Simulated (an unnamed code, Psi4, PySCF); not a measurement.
# What PBE and MP2 cost for SiH2SCl

SiH2SCl (SMILES S[SiH]Cl) has 5 atoms, and is taken here as neutral and with spin multiplicity 2.

Neighbour distances: Si–Cl 2.05 Å, Si–S 2.13 Å, S–H 1.35 Å, Si–H 1.49 Å. Single points, computed with PySCF 2.14.0. Settings: STO-3G (29 functions); unrestricted. Each run used 1 thread of an Arm Neoverse V2.

| Method | Energy (hartree) | Correlation energy (hartree) | Dipole (D) | Wall time | Notes |
| --- | --- | --- | --- | --- | --- |
| PBE | −1135.76092 | – | 3.18 | 6.3 s |  |
| SVWN5 | −1132.18227 | – | 3.31 | 3.3 s |  |
| r²SCAN | −1136.27196 | – | 3.27 | 11 s |  |
| B3LYP | −1136.31007 | – | 3.23 | 7.2 s |  |
| M06-2X | −1136.35438 | – | 3.36 | 11 s |  |
| PBE0 | −1135.93560 | – | 3.35 | 6.9 s |  |
| B2PLYP | −1135.84228 | – | – | 6.9 s | 15 frozen orbitals |
| MP2 | −1134.60304 | −0.05484 | – | 0.68 s | 15 frozen orbitals |
| CISD | −1134.62239 | −0.07419 | – | 0.72 s | 15 frozen orbitals |
| CCSD(T) | −1134.62660 | −0.07840 | – | 0.80 s | 15 frozen orbitals |
| CCSDT | −1134.62709 | −0.07889 | – | 2.5 s | 15 frozen orbitals |

With matching settings and hardware, r²SCAN took about 1.8 times as long as PBE, PBE0 about 1.1 times and B2PLYP about 1.1 times. No ratio to PBE is drawn for some of the others, because of a very short run. CCSDT lies 0.49 millihartree below CCSD(T).

The geometry is the same as above. Single points, run with Psi4 1.11. Settings: unrestricted.

| Method | Basis | Energy (hartree) | Correlation energy (hartree) | Dipole (D) | Notes |
| --- | --- | --- | --- | --- | --- |
| HSE06 | def2-SVPD (94 functions) | −1148.40663 | – | 1.85 | also forces |
| B2PLYP | def2-SVPD (94 functions) | −1148.35639 | – | – | 15 frozen orbitals; density fitting for correlation |
| MP2 | heavy-aug-cc-pVTZ (207 functions) | −1147.70207 | −0.47599 | – | 15 frozen orbitals; density fitting; density fitting for correlation; Cartesian functions |

No ratio to HSE06/def2-SVPD is drawn for B2PLYP/def2-SVPD or MP2/heavy-aug-cc-pVTZ, since the runs differ in hardware and settings.

Neighbour distances at the start: Si–Cl 2.04 Å, Si–S 2.09 Å, S–H 1.28 Å, Si–H 1.48 Å. Geometry optimisation, computed with the unnamed code. Settings: STO-3G (29 functions); unrestricted; B3LYP-D4. Result: energy −1136.32286 hartree, dipole 3.54 D.

The MP2/heavy-aug-cc-pVTZ run was launched with `psi4 --qcschema job.json -n 1 --memory 1600MB`.

Each time is the wall time of a single run on a host shared with other jobs, which makes it rough. The unnamed code was a development build of December 2026. The results hold for the settings shown, and need not be converged.
